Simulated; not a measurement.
# Timings for RuZn15O16: PBE, HSE06 and more

The system is a supercell of composition RuZn15O16 with a charge of +2 per cell. A run at the HSE06 level (32 atoms, 1×1×1 shifted k mesh) took 50 s, on 8 threads of an Intel Xeon Platinum 8488C (Sapphire Rapids), building on an earlier run. Every run below took under a minute.

Cell: 32 atoms, edges of 6.560, 6.560 and 10.588 Å, angles of 90°, 90° and 120°, 12.33 Å³ per atom. Single points with forces, computed with an electronic-structure code. Settings: a 1×1×1 shifted k mesh; no spin polarisation. Each run used 8 threads of an Intel Xeon Platinum 8488C (Sapphire Rapids).

| Method | Basis | Gap (eV) | Largest force (eV/Å) | Wall time | Notes |
| --- | --- | --- | --- | --- | --- |
| PBE | PAW (an earlier set), 550 eV | 0.92 | 0.013 | 4.0 s |  |
| r²SCAN | PAW (an earlier set), 500 eV | 1.27 | 0.091 | 6.4 s |  |
| HSE06 | PAW (an earlier set), 420 eV | 2.84 | 0.604 | 50 s | started from an earlier run; also populations and analysis of states |

No ratio to PBE is drawn for r²SCAN or HSE06, since the runs differ in settings. At one k point in this cell, the results of HSE06 may be off.

The HSE06 run was launched with `dft run input.yaml --threads 8 --pin off --max-ram 18841MiB --backend cpu --events-out ev --progress --plain --runs-dir out`.

Each time is the wall time of a single run on a host shared with other jobs, which makes it rough. The times of the program are those of a development build of December 2026. Gaps lie between the cell's highest filled and lowest empty level on the k mesh. The 1×1×1 mesh is coarse, and a denser one would cost more. The results hold for the settings shown, and need not be converged.
